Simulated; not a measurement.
# Timings for SiP: PBE, CCSDT(Q) and more

SiP has 2 atoms, and is taken here with a charge of −1 and with spin multiplicity 1. A run at the CCSDT(Q)/aug-cc-pVTZ level (100 basis functions) took 20 s, on one NVIDIA H100 GPU and 2 threads of an AMD EPYC 7R13 (Zen 3).

Neighbour distances: Si–P 2.18 Å. Single points, computed with an electronic-structure code. Each one ran with 1 thread of an Arm Neoverse V1.

| Method | Basis | Energy (hartree) | Correlation energy (hartree) | Wall time | Notes |
| --- | --- | --- | --- | --- | --- |
| PBE | aug-cc-pVDZ (54 functions) | −630.56267 | – | 1.4 s | unrestricted |
| r²SCAN | aug-cc-pVDZ (54 functions) | −630.80677 | – | 5.5 s | unrestricted |
| HF | aug-cc-pVDZ (54 functions) | −629.67305 | – | 3.1 s | unrestricted |
| B3LYP | aug-cc-pVDZ (54 functions) | −630.89788 | – | 1.9 s | unrestricted |
| HSE06 | aug-cc-pVDZ (54 functions) | −630.59529 | – | 2.3 s | unrestricted |
| ωB97M-V | aug-cc-pVDZ (54 functions) | −630.82263 | – | 7.5 s | unrestricted |
| B2PLYP | aug-cc-pVDZ (54 functions) | −630.61073 | – | 9.0 s | 10 frozen orbitals; unrestricted |
| MP2 | aug-cc-pVDZ (54 functions) | −629.89014 | −0.23199 | 0.63 s | 10 frozen orbitals |
| RPA@PBE | aug-cc-pVDZ (54 functions) | −630.01991 | −0.37872 | 1.9 s | 10 frozen orbitals; unrestricted |
| MRCISD+Q(2,8) | 6-31G* (38 functions) | −629.83310 | – | 7.0 s | frozen core |
| CCSD(T) | aug-cc-pVDZ (54 functions) | −629.92219 | −0.26405 | 1.4 s | 10 frozen orbitals |
| CCSDT(Q) | aug-cc-pVDZ (54 functions) | −629.92516 | −0.26702 | 12 s | 10 frozen orbitals |

At the same numerical settings on the same kind of machine, CCSDT(Q)/aug-cc-pVDZ took about 8.6 times as long as CCSD(T)/aug-cc-pVDZ. ⟨S²⟩ of the unrestricted determinant reaches 1.03, against 0.00 for a pure spin state. CCSDT(Q)/aug-cc-pVDZ lies 2.97 millihartree below CCSD(T)/aug-cc-pVDZ.

Another geometry was used too. Neighbour distances: Si–P 2.00 Å. Single points, computed with an electronic-structure code. Settings: unrestricted.

| Method | Basis | Energy (hartree) | Correlation energy (hartree) | Wall time | Hardware | Notes |
| --- | --- | --- | --- | --- | --- | --- |
| PBE | aug-cc-pVDZ (54 functions) | −630.56807 | – | 0.84 s | 1 thread, AMD EPYC 7R13 (Zen 3) |  |
| CCSDT(Q) | aug-cc-pVTZ (100 functions) | −629.99291 | −0.30083 | 20 s | 1 × NVIDIA H100 + 2 threads, AMD EPYC 7R13 (Zen 3) | 10 frozen orbitals |

No cost ratio is given, since the runs differ in hardware and settings. ⟨S²⟩ of the unrestricted determinant reaches 0.45, against 0.00 for a pure spin state. The T1 diagnostic reaches 0.090, so coupled cluster is less dependable here than usual.

The CCSDT(Q)/aug-cc-pVTZ run was launched with `dft run in.yaml --threads 2 --pin off --events-out ev --progress --plain --max-ram 24576MiB --backend cuda --devices 0, --max-vram 18GiB`.

Each time is the wall time of a single run on a host shared with other jobs, which makes it rough. Other jobs may have used the GPU too. The program was a development build of December 2026, and later builds may differ in speed. Unless noted, its times include a search for a lower state from other starts. The results hold for the settings shown, and need not be converged.
